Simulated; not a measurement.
# WSeCl4 at 3 levels of theory: results, times and hardware

WSeCl4 has 6 atoms, and is taken here with a charge of −1 and with spin multiplicity 2. A run at the PBE0-D4/def2-TZVPD level (284 basis functions) finished in 24 s, on 4 threads of an Arm Neoverse V2.

Neighbour distances: W–Se 2.22 Å, W–Cl 2.30 Å. Single points, computed with an electronic-structure code. Settings: def2-TZVPD (284 functions); unrestricted; no search from other starts; core potential. Hardware for each run: 4 threads of an Arm Neoverse V2.
- PBE-D4 (started from an earlier run): 11 s; energy −4308.82863 hartree
- BHLYP-D4 (started from an earlier run): 24 s; energy −4309.73355 hartree
- PBE0-D4: 24 s; energy −4308.98886 hartree

No ratio to PBE-D4 is drawn for BHLYP-D4 or PBE0-D4, because of different settings or a start from an earlier run.

The PBE0-D4 run was launched with `dft run in.yaml --threads 4 --pin off --events-out ev --progress --plain --max-ram 4787MiB`.

Each time is the wall time of a single run on a shared host, where other jobs can slow it. The program was a development build of December 2026, and later builds may differ in speed. Results belong to these settings; their convergence is not shown here.
